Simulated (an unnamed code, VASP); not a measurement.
# How long does r²SCAN take for NbPb?

The system is a crystal of composition NbPb. A relaxation of cell and atoms at the r²SCAN level (2 atoms, 6×6×6 k mesh) took 11 s in the unnamed code, on 1 thread of an Arm Neoverse V2.

Starting cell: 2 atoms, space group Pm-3m, edges of 3.159 Å, angles of 90°, 15.76 Å³ per atom. Relaxation of cell and atoms, run with the unnamed code. Settings: plane waves to 500 eV with PAW; a 6×6×6 k mesh; no spin polarisation. r²SCAN took 11 s on 1 thread of an Arm Neoverse V2. Result: relaxed volume 20.88 Å³/atom, no gap.

Starting cell: 4 atoms, space group P4/mmm, edges of 3.717, 4.794 and 4.794 Å, angles of 90°, 21.36 Å³ per atom. Relaxation of cell and atoms, computed with VASP 6.6.1. Settings: plane waves to 500 eV with PAW (Nb_sv, Pb_d); a 5×4×4 k mesh; no spin polarisation; PBE. Result: relaxed volume 21.34 Å³/atom, no gap.

The r²SCAN run was launched with `dft run input.yaml --threads 1 --pin off --max-ram 2560MiB --backend cpu --events-out ev --progress --plain --runs-dir out`.

Each time is the wall time of a single run on a host shared with other jobs, which makes it rough. The times of the unnamed code are those of a development build of December 2026. The results hold for the settings shown, and need not be converged.
